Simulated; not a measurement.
# What HF and r²SCAN cost for GaAlSiAsH

GaAlSiAsH has 5 atoms, and is taken here as neutral and with spin multiplicity 1. A run at the r²SCAN-D4/def2-SVP level (105 basis functions) took 1.9 s, on 1 thread of an Intel Xeon 6975P-C (Granite Rapids). Every run below took under ten seconds.

Neighbour distances: Ga–As 2.81 Å, Si–As 2.17 Å, Ga–Al 2.77 Å, Al–Si 2.48 Å. No bond of normal length joins GaAlSiAs and H, which come within 1.97 Å. Single points, computed with an electronic-structure code. Each one ran with 1 thread of an Intel Xeon 6975P-C (Granite Rapids).

| Method | Basis | Energy (hartree) | HOMO–LUMO gap (eV) | Wall time | Notes |
| --- | --- | --- | --- | --- | --- |
| r²SCAN-D4 | def2-SVP (105 functions) | −4692.45549 | 0.95 | 1.9 s | no search from other starts |
| HF | STO-3G (55 functions) | −4635.14433 | – | 2.8 s |  |

No cost ratio is given, since the runs differ in settings.

The r²SCAN-D4/def2-SVP run was launched with `dft run input.yaml --threads 1 --pin off --max-ram 2610MiB --events-out events.jsonl --progress --plain --runs-dir runs`.

Times are wall-clock times, each measured once on a shared host, where other jobs can slow it. The times of the program are those of a development build of December 2026. Unless noted, its times include a search for a lower state from other starts. Results belong to these settings; their convergence is not shown here.
